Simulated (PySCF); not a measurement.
# The cost of calculations on C6H6ClO2

C6H6ClO2 has 15 atoms, and is taken here with a charge of −1 and with spin multiplicity 1. An NMR calculation at the PBE0/pcSseg-1 level (190 basis functions) finished in 55 s in PySCF, on 1 thread of an Arm Neoverse N1. Every run below took under five minutes.

Neighbour distances: C–Cl 1.81 Å, C–O 1.23 Å, C–C 1.52 to 1.81 Å, C–H 1.09 Å. NMR calculations, computed with PySCF 2.14.0 (with in-house routines). Settings: density fitting. Each one ran with 1 thread of an Arm Neoverse N1.

| Method | Basis | Mean C shielding (ppm) | Mean H shielding (ppm) | HOMO–LUMO gap (eV) | Wall time | Notes |
| --- | --- | --- | --- | --- | --- | --- |
| PW91 | pcSseg-0 (97 functions) | 115.7 | 31.32 | 3.77 | 29 s | also field gradients and a triplet excitation |
| HSE06 | def2-SVP (160 functions) | 125.4 | 30.45 | 5.81 | 60 s |  |
| PBE0 | pcSseg-1 (190 functions) | 113.1 | 30.13 | 6.33 | 55 s | also field gradients and fields on a grid |

No ratio to PW91/pcSseg-0 is drawn for HSE06/def2-SVP or PBE0/pcSseg-1, since the runs differ in settings.

Each time is the wall time of a single run on a host shared with other jobs, which makes it rough. Results belong to these settings; their convergence is not shown here.
